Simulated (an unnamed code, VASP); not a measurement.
# The cost of calculations on PbGe2P2

The system is a crystal of composition PbGe2P2. A relaxation of cell and atoms at the r²SCAN+rVV10 level (10 atoms, 4×4×4 k mesh) needed 6.8 min in the unnamed code, on 4 threads of an Intel Xeon Platinum 8488C (Sapphire Rapids).

Starting cell: 10 atoms, space group Cc, edges of 6.853, 6.853 and 6.945 Å, angles of 117.2°, 117.2° and 55°, 22.88 Å³ per atom. Relaxation of cell and atoms, computed with the unnamed code. Further output: fields on a grid. Settings: plane waves to 500 eV with PAW; a 4×4×4 k mesh; no spin polarisation. r²SCAN+rVV10 took 6.8 min on 4 threads of an Intel Xeon Platinum 8488C (Sapphire Rapids). Result: relaxed volume 23.70 Å³/atom, no gap.

The cell is the same as at the start above. Single point with forces and stress, computed with VASP 6.6.1. Settings: plane waves to 500 eV with PAW (Ge_d, P, Pb_d); a 4×4×4 k mesh; no spin polarisation; PBEsol with 1 MPI rank on an Intel Xeon Platinum 8481C (Sapphire Rapids). Result: no gap, pressure −0.1 GPa, largest force 0.013 eV/Å.

The r²SCAN+rVV10 run was launched with `dft run input.yaml --threads 4 --pin off --max-ram 4608MiB --backend cpu --events-out ev --progress --plain --runs-dir out`.

Times are wall-clock times, each measured once on a host shared with other jobs, which makes it rough. The times of the unnamed code are those of a development build of December 2026. Results belong to these settings; their convergence is not shown here.
